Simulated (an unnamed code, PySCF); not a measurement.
C4H5PS: results and run times by method

C4H5PS (SMILES S=[PH]1C=CC=C1) has 11 atoms, and is taken here as neutral and with spin multiplicity 1. An NMR calculation at the PBE0/pcSseg-1 level (141 basis functions) finished in PySCF.

Neighbour distances include: P–S 1.93 Å, C–P 1.81 Å, C–C 1.34 to 1.45 Å, P–H 1.40 Å. Single points, run with the unnamed code. Each run used 2 threads of an Intel Xeon at 2.7 GHz.

Method     Basis                     Energy (hartree)  Wall time  Notes
r²SCAN-D4  def2-SVP (117 functions)  −894.45757        3.0 s      no search from other starts
HF         STO-3G (43 functions)     −882.48649        0.32 s

No ratio is drawn from the two times, since the runs differ in settings.

Neighbour distances include: P–S 1.93 Å, C–P 1.81 Å, C–C 1.34 to 1.45 Å, P–H 1.40 Å. NMR calculation with field gradients, run with PySCF 2.14.0 (with in-house routines). Settings: pcSseg-1 (141 functions); density fitting; PBE0. Result: mean C shielding 42.5 ppm, mean H shielding 24.82 ppm, HOMO–LUMO gap 4.30 eV.

The r²SCAN-D4/def2-SVP run was launched with:
    dft run input.yaml --threads 2 --pin off --max-ram 4350MiB --events-out events.jsonl --progress --plain --runs-dir runs

Each time is the wall time of a single run on a shared host, where other jobs can slow it. The unnamed code was a development build of December 2026, and later builds may differ in speed. Unless noted, its times include a search for a lower state from other starts. The results hold for the settings shown, and need not be converged.
